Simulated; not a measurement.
The cost of calculations on ZnGa95N96

The system is a supercell of composition ZnGa95N96 with a charge of +1 per cell. A run at the HSE06 level (192 atoms, 1×1×1 shifted k mesh) needed 10 min, on one NVIDIA H100 GPU and 11 threads of an AMD EPYC 7R13 (Zen 3).

Cell: 192 atoms, edges of 12.731, 16.538 and 10.371 Å, angles of 90°, 11.37 Å³ per atom. Single points with forces, populations and analysis of states, computed with an electronic-structure code. Settings: a 1×1×1 shifted k mesh; spin-polarised; symmetry off. Each one ran with one NVIDIA H100 GPU and 11 threads of an AMD EPYC 7R13 (Zen 3).

Method  Basis        Gap (eV)  Largest force (eV/Å)  Net moment (μB)  Wall time
r²SCAN  PAW, 500 eV  0.07      0.090                 0.03             35 s
HSE06   PAW, 420 eV  0.20      0.329                 0.00             10 min

No ratio is drawn from the two times, since the runs differ in settings. At one k point in this cell, the results of HSE06 may be off.

The HSE06 run was launched with:
    dft run in.yaml --threads 11 --pin off --max-ram 161500MiB --runs-dir r --events-out ev --progress --plain --backend cuda --devices 0, --max-vram 75GiB

Times are wall-clock times, each measured once on a host shared with other jobs, which makes it rough. Other jobs may have used the GPU too. The times of the program are those of a development build of December 2026. With spin, its times can include a search for a lower state. Gaps lie between the cell's highest filled and lowest empty level on the k mesh. Some runs may not have reached the lowest state. Results belong to these settings; their convergence is not shown here.
